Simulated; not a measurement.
# CH6BClOSi at 11 levels of theory: results, times and hardware

CH6BClOSi (SMILES [SiH3]COBCl) has 11 atoms, and is taken here as neutral and with spin multiplicity 1. A run at the CCSD(T)/def2-TZVPP level (261 basis functions) took 1.7 min, on 4 threads of an Intel Xeon Platinum 8175M (Skylake). Every run below took under five minutes.

Neighbour distances include: B–Cl 1.77 Å, Si–C 1.89 Å, C–O 1.43 Å, B–O 1.33 Å. Single points, run with an electronic-structure code. Each one ran with 4 threads of an Intel Xeon Platinum 8175M (Skylake).

| Method | Basis | Energy (hartree) | Correlation energy (hartree) | HOMO–LUMO gap (eV) | Dipole (D) | Wall time | Notes |
| --- | --- | --- | --- | --- | --- | --- | --- |
| LDA | def2-TZVPP (261 functions) | −887.76072 | – | 5.77 | – | 1.8 s |  |
| revPBE-D4 | def2-TZVPP (261 functions) | −891.46098 | – | 5.95 | – | 2.3 s |  |
| B97M-V | def2-TZVPP (261 functions) | −891.42457 | – | 6.58 | – | 8.0 s |  |
| r²SCAN-D4 | def2-TZVPP (261 functions) | −891.49342 | – | 6.50 | 1.56 | 4.5 s | also forces |
| HSE06-D4 | def2-TZVPP (261 functions) | −891.17099 | – | 7.42 | – | 4.3 s |  |
| PBE0-D4 | def2-TZVPP (261 functions) | −891.19374 | – | 8.20 | – | 3.3 s |  |
| ωB97X-V | def2-TZVPP (261 functions) | −891.47474 | – | 12.79 | – | 8.0 s |  |
| B2PLYP | def2-TZVPP (261 functions) | −891.26510 | – | – | – | 7.5 s | 13 frozen orbitals |
| MP2 | def2-QZVPP (491 functions) | −890.41168 | −0.88799 | – | – | 28 s | 13 frozen orbitals |
| RPA@PBE | def2-TZVPP (261 functions) | −890.82782 | −1.39660 | – | – | 6.5 s | 13 frozen orbitals |
| CCSD(T) | def2-TZVPP (261 functions) | −890.40858 | −0.91334 | – | – | 1.7 min | 13 frozen orbitals |

With matching settings and hardware, B2PLYP/def2-TZVPP took about 4.3 times as long as LDA/def2-TZVPP, RPA@PBE/def2-TZVPP about 3.7 times and CCSD(T)/def2-TZVPP about 58 times. No ratio to LDA/def2-TZVPP is drawn for r²SCAN-D4/def2-TZVPP or MP2/def2-QZVPP, since the runs differ in settings.

The CCSD(T)/def2-TZVPP run was launched with `dft run in.yaml --threads 4 --pin off --events-out ev --progress --plain --max-ram 10444MiB`.

Times are wall-clock times, each measured once on a host shared with other jobs, which makes it rough. The times of the program are those of a development build of December 2026. Unless noted, its times include a search for a lower state from other starts. Results belong to these settings; their convergence is not shown here.
